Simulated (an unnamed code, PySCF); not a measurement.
Timings for C3H10O3Si: PBE, PBE0 and more

C3H10O3Si has 17 atoms, and is taken here as neutral and with spin multiplicity 1.

Neighbour distances: Si–O 1.64 to 1.66 Å, C–O 1.40 Å, Si–H 1.48 Å, C–H 1.10 to 1.11 Å. Single points, run with the unnamed code. Settings: def2-TZVPP. Each run used one NVIDIA H100 GPU and 4 threads of an AMD EPYC 7R13 (Zen 3).

Method     Energy (hartree)  Dipole (D)  Wall time  Notes
PBE-D4     −635.21631        1.21        4.8 s      also forces
r²SCAN-D4  −635.56040        1.25        4.0 s      also forces
B3LYP-D4   −635.82142        1.27        3.1 s      also forces
PBE0-D4    −635.26522        1.26        5.2 s      also forces
ωB97M-V    −635.61360        1.29        7.3 s      also forces
B2PLYP     −635.39291        –           5.8 s
MP2        −634.57750        –           3.6 s
CCSD(T)    −634.68097        –           12 s

No ratio to PBE-D4 is drawn for the higher levels, because of different settings or a GPU on a shared host.

Another geometry was used too. Neighbour distances: Si–O 1.62 to 1.63 Å, C–O 1.40 Å, Si–H 1.45 Å, C–H 1.09 Å. NMR calculations with field gradients, computed with PySCF 2.14.0 (with in-house routines). Settings: density fitting. Each run used 1 thread of an AMD EPYC.

Method  Basis                          Mean C shielding (ppm)  Mean H shielding (ppm)  HOMO–LUMO gap (eV)
OPBE    6-311+G(2d,p) (257 functions)  139.9                   27.93                   6.28
PBE0    pcSseg-1 (176 functions)       135.1                   27.84                   9.62

Each time is the wall time of a single run on a host shared with other jobs, which makes it rough. Other jobs may have used the GPU too. The unnamed code was a development build of December 2026, and later builds may differ in speed. Unless noted, its times include a search for a lower state from other starts. The results hold for the settings shown, and need not be converged.
